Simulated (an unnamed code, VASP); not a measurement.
# How long does r²SCAN take for Rb2ZrO3?

The system is a crystal of composition Rb2ZrO3. A relaxation of cell and atoms at the r²SCAN+rVV10 level (6 atoms, 8×8×8 k mesh) finished in 4.5 min in the unnamed code, on 2 threads of an Arm Neoverse V1.

Starting cell: 6 atoms, space group Imm2, edges of 7.000 Å, angles of 150.1°, 61.8° and 127.3°, 22.49 Å³ per atom. Relaxation of cell and atoms, computed with the unnamed code. Settings: plane waves to 500 eV with PAW; an 8×8×8 k mesh; no spin polarisation. r²SCAN+rVV10 took 4.5 min on 2 threads of an Arm Neoverse V1. Result: relaxed volume 22.53 Å³/atom, gap 3.33 eV.

Another cell: 6 atoms, space group Amm2, edges of 7.191, 7.193 and 6.230 Å, angles of 150°, 66.9° and 126.1°, 20.74 Å³ per atom. Single point with forces and stress, run with VASP 6.6.1. Settings: plane waves to 600 eV with PAW (O, Rb_sv, Zr_sv); a 6×6×6 k mesh; no spin polarisation; PBEsol with 1 MPI rank on an Intel Xeon. Result: gap 3.24 eV, pressure 0.2 GPa, largest force 0.110 eV/Å.

The r²SCAN+rVV10 run was launched with `dft run input.yaml --threads 2 --pin off --max-ram 2211MiB --backend cpu --events-out ev --progress --plain --runs-dir out`.

Each time is the wall time of a single run on a host shared with other jobs, which makes it rough. The times of the unnamed code are those of a development build of December 2026. Gaps are read on the k mesh, which can miss the band edges. Results belong to these settings; their convergence is not shown here.
